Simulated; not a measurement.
What MP2 and CCSD(T) cost for AlAsH3F3

AlAsH3F3 (SMILES F[AsH2+][AlH-]([F])[F]) has 8 atoms, and is taken here as neutral and with spin multiplicity 1. A run at the CCSD(T)/def2-SVP level (107 basis functions) took 14 s, on 2 threads of an Arm Neoverse V1.

Neighbour distances include: Al–As 2.66 Å, As–F 1.73 Å, Al–F 1.67 Å, As–H 1.52 Å. Single points, computed with an electronic-structure code. Each one ran with 2 threads of an Arm Neoverse V1.

Method   Basis                       Energy (hartree)  Correlation energy (hartree)  Wall time  Notes
MP2      def2-TZVPP (225 functions)  −2777.60150       −1.11161                      6.0 s      17 frozen orbitals
CCSD(T)  def2-SVP (107 functions)    −2776.63222       −0.90264                      14 s       17 frozen orbitals

No cost ratio is given, since the runs differ in settings.

The CCSD(T)/def2-SVP run was launched with:
    dft run input.yaml --threads 2 --pin off --max-ram 5220MiB --events-out events.jsonl --progress --plain --runs-dir runs

Times are wall-clock times, each measured once on a host shared with other jobs, which makes it rough. The program was a development build of December 2026, and later builds may differ in speed. Unless noted, its times include a search for a lower state from other starts. Results belong to these settings; their convergence is not shown here.
